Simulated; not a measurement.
# Be2 at 14 levels of theory: results, times and hardware

Be2 has 2 atoms, and is taken here with a charge of −1 and with spin multiplicity 4, which need not be its ground state. A run at the full CI/aug-cc-pVDZ level (46 basis functions) finished in 2.9 min, on 1 thread of an Arm Neoverse V1. Every run below took under five minutes.

Neighbour distances: Be–Be 2.17 Å. Single points, computed with an electronic-structure code. Settings: aug-cc-pVDZ (46 functions). Each run used 1 thread of an Arm Neoverse V1.

| Method | Energy (hartree) | Correlation energy (hartree) | Wall time | Notes |
| --- | --- | --- | --- | --- |
| PBE | −29.28297 | – | 9.0 s | unrestricted |
| revPBE | −29.34748 | – | 11 s | unrestricted |
| B97M-V | −29.38935 | – | 31 s | unrestricted |
| r²SCAN | −29.32995 | – | 19 s | unrestricted; also forces |
| HF | −29.14993 | – | 0.69 s | unrestricted |
| B3LYP | −29.35450 | – | 11 s | unrestricted |
| PBE0 | −29.29400 | – | 10 s | unrestricted; also forces |
| ωB97M-V | −29.30977 | – | 15 s | unrestricted; also forces |
| B2PLYP | −29.29705 | – | 11 s | 2 frozen orbitals; unrestricted |
| RPA@PBE | −29.28762 | −0.15495 | 17 s | 2 frozen orbitals; unrestricted |
| CCSD(T) | −29.22313 | −0.07320 | 12 s | 2 frozen orbitals; unrestricted; also forces |
| CCSDT(Q) | −29.22491 | −0.07498 | 23 s | 2 frozen orbitals; unrestricted |
| full CI | −29.22498 | – | 2.9 min | 2 frozen orbitals; restricted open-shell |

No ratio to PBE is drawn for the higher levels, because of different settings or searches for a lower state. The highest filled level lies above zero in at least one run, where the extra charge is then held only by the finite basis. CCSDT(Q) lies 1.78 millihartree below CCSD(T). The T1 diagnostic reaches 0.047, so coupled cluster is less dependable here than usual.

Another geometry was used too. Neighbour distances: Be–Be 2.02 Å. Single points, computed with an electronic-structure code. Each one ran with 1 thread of an Intel Xeon at 2.5 GHz.

| Method | Basis | Energy (hartree) | Wall time | Notes |
| --- | --- | --- | --- | --- |
| PBE | aug-cc-pVDZ (46 functions) | −29.28667 | 15 s | unrestricted |
| SC-NEVPT2(3,10) | 6-31G* (30 functions) | −29.17067 | 11 s | frozen core; restricted open-shell |

No ratio is drawn from the two times, since the runs differ in settings. The highest filled level lies above zero in at least one run, where the extra charge is then held only by the finite basis.

The full CI/aug-cc-pVDZ run was launched with `dft run in.yaml --threads 1 --pin off --events-out ev --progress --plain --max-ram 2393MiB`.

Times are wall-clock times, each measured once on a host shared with other jobs, which makes it rough. The times of the program are those of a development build of December 2026. Unless noted, its times include a search for a lower state from other starts. Results belong to these settings; their convergence is not shown here.
